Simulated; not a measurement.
# The cost of calculations on CH4AlInS

CH4AlInS has 8 atoms, and is taken here as neutral and with spin multiplicity 1. A run at the CCSD(T)/def2-SVP level (96 basis functions) took 11 s, on 2 threads of an Arm Neoverse N1.

Neighbour distances include: In–S 2.58 Å, In–Al 3.22 Å, Al–S 2.15 Å, Al–C 1.95 Å. Single points, computed with an electronic-structure code. Settings: core potential. Each one ran with 2 threads of an Arm Neoverse N1.

| Method | Basis | Energy (hartree) | Correlation energy (hartree) | HOMO–LUMO gap (eV) | Dipole (D) | Wall time | Notes |
| --- | --- | --- | --- | --- | --- | --- | --- |
| PBE0 | def2-TZVPD (218 functions) | −871.10648 | – | 4.75 | 2.00 | 17 s | also forces |
| MP2 | def2-TZVPP (221 functions) | −869.70141 | −0.70244 | – | – | 9.3 s | 15 frozen orbitals |
| CCSD(T) | def2-SVP (96 functions) | −869.19641 | −0.46779 | – | – | 11 s | 15 frozen orbitals |

No ratio to PBE0/def2-TZVPD is drawn for MP2/def2-TZVPP or CCSD(T)/def2-SVP, since the runs differ in settings.

The CCSD(T)/def2-SVP run was launched with `dft run input.yaml --threads 2 --pin off --max-ram 4350MiB --events-out events.jsonl --progress --plain --runs-dir runs`.

Times are wall-clock times, each measured once on a shared host, where other jobs can slow it. The program was a development build of December 2026, and later builds may differ in speed. Unless noted, its times include a search for a lower state from other starts. The results hold for the settings shown, and need not be converged.
